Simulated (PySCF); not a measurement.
# How long does PBE0 take for CH16O4Si6?

CH16O4Si6 (SMILES C[SiH](O[SiH3])O[SiH]([SiH3])O[SiH](O)[SiH3]) has 27 atoms, and is taken here as neutral and with spin multiplicity 1. An NMR calculation at the PBE0/6-31G* level (210 basis functions) took 55 s in PySCF, on 1 thread of an AMD EPYC 7B13 (Zen 3). Every run below took under five minutes.

Neighbour distances include: Si–Si 2.29 Å, Si–O 1.62 to 1.63 Å, Si–C 1.89 Å, Si–H 1.46 to 1.48 Å. NMR calculation, run with PySCF 2.14.0 (with in-house routines). Settings: 6-31G* (210 functions); density fitting. PBE0 took 55 s on 1 thread of an AMD EPYC 7B13 (Zen 3). Result: mean C shielding 193.1 ppm, mean H shielding 28.74 ppm, HOMO–LUMO gap 7.60 eV.

Neighbour distances include: Si–Si 2.29 Å, Si–O 1.62 to 1.63 Å, Si–C 1.89 Å, Si–H 1.46 to 1.48 Å. Single point, computed with PySCF 2.14.0 (with in-house routines). Settings: 6-31G* (210 functions); density fitting. revPBE took 76 s on 1 thread of an AMD EPYC 7B13 (Zen 3). Result: energy −2085.21443 hartree, HOMO–LUMO gap 5.63 eV, dipole 0.65 D.

Times are wall-clock times, each measured once on a shared host, where other jobs can slow it. Results belong to these settings; their convergence is not shown here.
